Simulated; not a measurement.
# The cost of calculations on As5

As5 has 5 atoms, and is taken here as neutral and with spin multiplicity 2. A run at the MP2/def2-TZVP level (240 basis functions) took 15 s, on 4 threads of an Intel Xeon 6975P-C (Granite Rapids), building on an earlier run. Every run below took under a minute.

Neighbour distances: As–As 2.28 to 2.38 Å. Single points, run with an electronic-structure code. Settings: def2-TZVP (240 functions); unrestricted; no search from other starts; started from an earlier run. Hardware for each run: 4 threads of an Intel Xeon 6975P-C (Granite Rapids).

| Method | Energy (hartree) | Correlation energy (hartree) | Dipole (D) | Wall time | Notes |
| --- | --- | --- | --- | --- | --- |
| PBE-D4 | −11177.82392 | – | 0.42 | 4.4 s | also forces |
| revPBE-D4 | −11178.61408 | – | – | 4.0 s |  |
| r²SCAN-D4 | −11179.42985 | – | – | 10 s |  |
| PBE0-D4 | −11178.11991 | – | – | 17 s |  |
| MP2 | −11172.29835 | −1.22070 | – | 15 s | 45 frozen orbitals |

No ratio to PBE-D4 is drawn for r²SCAN-D4, PBE0-D4 or MP2, since the runs differ in settings. ⟨S²⟩ of the unrestricted determinant reaches 1.75, against 0.75 for a pure spin state.

The MP2 run was launched with `dft run in.yaml --threads 4 --pin off --events-out ev --progress --plain --max-ram 4787MiB`.

Each time is the wall time of a single run on a shared host, where other jobs can slow it. The program was a development build of December 2026, and later builds may differ in speed. Results belong to these settings; their convergence is not shown here.
